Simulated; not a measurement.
# Timings for AlB2H6: r²SCAN, CCSD(T) and more

AlB2H6 (SMILES [BH3-][Al+][BH3-]) has 9 atoms, and is taken here with a charge of −1 and with spin multiplicity 1. A run at the CCSD(T)/def2-SVPD level (112 basis functions) took 4.2 s, on 2 threads of an Intel Xeon 6975P-C (Granite Rapids).

Neighbour distances: Al–B 2.08 Å, B–H 1.24 Å. Single points, run with an electronic-structure code. Hardware for each run: 2 threads of an Intel Xeon 6975P-C (Granite Rapids).

| Method | Basis | Energy (hartree) | Correlation energy (hartree) | HOMO–LUMO gap (eV) | Wall time | Notes |
| --- | --- | --- | --- | --- | --- | --- |
| PBE0 | def2-TZVPD (171 functions) | −295.56579 | – | 4.18 | 1.9 s | also forces |
| MP2 | def2-TZVPPD (224 functions) | −295.10803 | −0.35716 | – | 3.0 s | 7 frozen orbitals |
| CCSD(T) | def2-SVPD (112 functions) | −294.98533 | −0.37082 | – | 4.2 s | 7 frozen orbitals |

No ratio to PBE0/def2-TZVPD is drawn for MP2/def2-TZVPPD or CCSD(T)/def2-SVPD, since the runs differ in settings.

Another geometry was used too. Neighbour distances: Al–B 2.07 Å, B–H 1.23 Å. Single point, computed with an electronic-structure code. Settings: def2-SVPD (112 functions); no search from other starts. r²SCAN-D4 took 1.1 s on 2 threads of an Intel Xeon 6975P-C (Granite Rapids). Result: energy −295.55243 hartree, HOMO–LUMO gap 3.20 eV.

The CCSD(T)/def2-SVPD run was launched with `dft run input.yaml --threads 2 --pin off --max-ram 4350MiB --events-out events.jsonl --progress --plain --runs-dir runs`.

Each time is the wall time of a single run on a shared host, where other jobs can slow it. The times of the program are those of a development build of December 2026. Unless noted, its times include a search for a lower state from other starts. Results belong to these settings; their convergence is not shown here.
